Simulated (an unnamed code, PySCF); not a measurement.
# What CCSD(T) cost for C3H10N2OSi

C3H10N2OSi (SMILES CN1CCN[SiH]1O) has 17 atoms, and is taken here as neutral and with spin multiplicity 1. A run at the CCSD(T)/def2-SVP level (152 basis functions) took 39 s in the unnamed code, on 4 threads of an Arm Neoverse V1.

Neighbour distances include: Si–O 1.62 Å, Si–N 1.71 to 1.72 Å, C–N 1.43 to 1.45 Å, C–C 1.54 Å. NMR calculations, computed with PySCF 2.14.0 (with in-house routines). Settings: pcSseg-1 (176 functions); density fitting. Each one ran with 1 thread of an Arm Neoverse V1.

| Method | Mean C shielding (ppm) | Mean H shielding (ppm) | HOMO–LUMO gap (eV) | Notes |
| --- | --- | --- | --- | --- |
| OPBE | 144.1 | 28.85 | 5.34 |  |
| PBE0 | 143.7 | 28.95 | 7.32 | also field gradients and fields on a grid |

Another geometry was used too. Neighbour distances include: Si–O 1.66 Å, Si–N 1.73 Å, C–N 1.43 to 1.45 Å, C–C 1.53 Å. Single points, computed with the unnamed code. Each one ran with 4 threads of an Arm Neoverse V1.

| Method | Basis | Energy (hartree) | Correlation energy (hartree) | Wall time | Notes |
| --- | --- | --- | --- | --- | --- |
| MP2 | def2-TZVPP (368 functions) | −593.64204 | −1.29037 | 11 s | 11 frozen orbitals |
| CCSD(T) | def2-SVP (152 functions) | −593.01950 | −1.13171 | 39 s | 11 frozen orbitals |

No ratio is drawn from the two times, since the runs differ in settings.

Neighbour distances include: Si–O 1.62 Å, Si–N 1.71 to 1.72 Å, C–N 1.43 to 1.45 Å, C–C 1.54 Å. Single point, computed with the unnamed code. Settings: def2-SVP (152 functions); no search from other starts. r²SCAN-D4 took 2.2 s on 4 threads of an Arm Neoverse V1. Result: energy −594.11836 hartree.

The CCSD(T)/def2-SVP run was launched with `dft run input.yaml --threads 4 --pin off --max-ram 7830MiB --events-out events.jsonl --progress --plain --runs-dir runs`.

Each time is the wall time of a single run on a host shared with other jobs, which makes it rough. The times of the unnamed code are those of a development build of December 2026. Unless noted, its times include a search for a lower state from other starts. Results belong to these settings; their convergence is not shown here.
